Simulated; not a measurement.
# How long does CCSD(T) take for C6H7BS?

C6H7BS (SMILES Bc1sccc1C=C) has 15 atoms, and is taken here as neutral and with spin multiplicity 1. A run at the CCSD(T)/def2-SVP level (151 basis functions) took 2.0 min, on 2 threads of an Intel Xeon at 2.5 GHz (Skylake/Cascade Lake). Every run below took under five minutes.

Neighbour distances include: C–S 1.71 to 1.75 Å, C–C 1.34 to 1.46 Å, B–C 1.52 Å, C–H 1.09 Å. Single points, run with an electronic-structure code. Each run used 2 threads of an Intel Xeon at 2.5 GHz (Skylake/Cascade Lake).

| Method | Basis | Energy (hartree) | Correlation energy (hartree) | Wall time | Notes |
| --- | --- | --- | --- | --- | --- |
| MP2 | def2-TZVPP (357 functions) | −654.78730 | −1.22790 | 62 s | 12 frozen orbitals |
| CCSD(T) | def2-SVP (151 functions) | −654.24691 | −1.10796 | 2.0 min | 12 frozen orbitals |

No cost ratio is given, since the runs differ in settings.

Another geometry was used too. Neighbour distances include: C–S 1.71 to 1.75 Å, C–C 1.33 to 1.45 Å, B–C 1.52 Å, C–H 1.07 to 1.08 Å. Single point, run with an electronic-structure code. Settings: def2-SVP (151 functions); no search from other starts. r²SCAN-D4 took 7.5 s on 2 threads of an Intel Xeon at 2.5 GHz (Skylake/Cascade Lake). Result: energy −655.35344 hartree, HOMO–LUMO gap 3.37 eV.

The CCSD(T)/def2-SVP run was launched with `dft run input.yaml --threads 2 --pin off --max-ram 5220MiB --events-out events.jsonl --progress --plain --runs-dir runs`.

Each time is the wall time of a single run on a shared host, where other jobs can slow it. The times of the program are those of a development build of December 2026. Unless noted, its times include a search for a lower state from other starts. Results belong to these settings; their convergence is not shown here.
